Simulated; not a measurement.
Timings for V2H4O7: PBE, MP2 and more

V2H4O7 has 13 atoms, and is taken here as neutral and with spin multiplicity 1. A run at the MP2/def2-TZVP level (331 basis functions) finished in 37 s, on 4 threads of an Intel Xeon Platinum 8175M (Skylake), building on an earlier run.

Neighbour distances include: V–V 3.64 Å, V–O 1.57 to 1.83 Å, O–O 1.37 to 1.44 Å, V–H 1.62 to 1.63 Å. Single points, run with an electronic-structure code. Settings: def2-TZVP (331 functions); no search from other starts; started from an earlier run. Each one ran with 4 threads of an Intel Xeon Platinum 8175M (Skylake).

Method     Energy (hartree)  Correlation energy (hartree)  HOMO–LUMO gap (eV)  Dipole (D)  Wall time  Notes
PBE-D4     −2416.36327       –                             2.20                1.87        11 s       also forces
B97M-V     −2416.63941       –                             2.57                –           24 s
r²SCAN-D4  −2416.99493       –                             2.46                –           16 s
HF         −2412.02414       –                             12.48               –           17 s
PBE0-D4    −2416.23535       –                             4.54                –           22 s
MP2        −2414.88788       −2.86372                      –                   –           37 s       17 frozen orbitals

No ratio to PBE-D4 is drawn for the higher levels, since the runs differ in settings.

The MP2 run was launched with:
    dft run in.yaml --threads 4 --pin off --events-out ev --progress --plain --max-ram 8704MiB

Times are wall-clock times, each measured once on a host shared with other jobs, which makes it rough. The program was a development build of December 2026, and later builds may differ in speed. The results hold for the settings shown, and need not be converged.
